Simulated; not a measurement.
# The cost of calculations on Ga2HF

Ga2HF has 4 atoms, and is taken here as neutral and with spin multiplicity 3, which need not be its ground state. A run at the CCSDT(Q)/cc-pVDZ level (73 basis functions) needed 4.3 min, on 1 thread of an Arm Neoverse V1. Every run below took under five minutes.

Neighbour distances: Ga–Ga 2.71 Å, Ga–F 1.77 Å, Ga–H 1.78 Å. Single points, computed with an electronic-structure code. Settings: cc-pVDZ (73 functions); unrestricted. Each run used 1 thread of an Arm Neoverse V1.

| Method | Energy (hartree) | Correlation energy (hartree) | Wall time | Notes |
| --- | --- | --- | --- | --- |
| PBE | −3949.36684 | – | 12 s |  |
| revPBE | −3949.73191 | – | 13 s |  |
| r²SCAN | −3949.97190 | – | 38 s |  |
| HF | −3946.41276 | – | 13 s |  |
| B3LYP | −3950.14050 | – | 10 s |  |
| PBE0 | −3949.43501 | – | 13 s |  |
| ωB97M-V | −3949.79624 | – | 57 s |  |
| B2PLYP | −3949.12909 | – | 18 s | 29 frozen orbitals |
| RPA@PBE | −3946.84128 | −0.49975 | 17 s | 29 frozen orbitals |
| CCSD(T) | −3946.72926 | −0.31650 | 83 s | 29 frozen orbitals |
| CCSDT(Q) | −3946.73292 | −0.32015 | 4.3 min | 29 frozen orbitals |

No ratio to PBE is drawn for the higher levels, because of searches for a lower state. CCSDT(Q) lies 3.66 millihartree below CCSD(T). The T1 diagnostic reaches 0.083, so coupled cluster is less dependable here than usual.

The CCSDT(Q) run was launched with `dft run in.yaml --threads 1 --pin off --events-out ev --progress --plain --max-ram 2393MiB`.

Each time is the wall time of a single run on a host shared with other jobs, which makes it rough. The times of the program are those of a development build of December 2026. Unless noted, its times include a search for a lower state from other starts. Results belong to these settings; their convergence is not shown here.
